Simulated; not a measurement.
# How long does HSE06 take for Co4Si20?

The system is an interface cell of composition Co4Si20. A run at the HSE06 level (24 atoms, 6×6×1 k mesh) needed 46 s, on 8 threads of an Intel Xeon 6975P-C (Granite Rapids), building on an earlier run. Every run below took under a minute.

Cell: 24 atoms, edges of 3.840, 3.840 and 30.554 Å, angles of 90°, 90° and 120°. Single points, computed with an electronic-structure code. Settings: no spin polarisation.
- LDA (plane waves to 420 eV with PAW; 12×12×1 mesh): 17 s on 4 threads of an Intel Xeon Platinum 8488C (Sapphire Rapids); no gap
- PBE (plane waves to 420 eV with PAW; 12×12×1 mesh): 16 s on 4 threads of an Intel Xeon Platinum 8488C (Sapphire Rapids); no gap
- r²SCAN (plane waves to 500 eV with PAW; 12×12×1 mesh; also fields on a grid): 33 s on 4 threads of an Intel Xeon Platinum 8488C (Sapphire Rapids); no gap
- HSE06 (plane waves to 420 eV with PAW; 6×6×1 mesh; started from an earlier run): 46 s on 8 threads of an Intel Xeon 6975P-C (Granite Rapids); no gap

No ratio to PBE is drawn for r²SCAN or HSE06, since the runs differ in hardware or settings.

The HSE06 run was launched with `dft run input.yaml --threads 8 --pin off --max-ram 23552MiB --backend cpu --events-out ev --progress --plain --runs-dir out`.

Each time is the wall time of a single run on a host shared with other jobs, which makes it rough. The program was a development build of December 2026, and later builds may differ in speed. The results hold for the settings shown, and need not be converged.
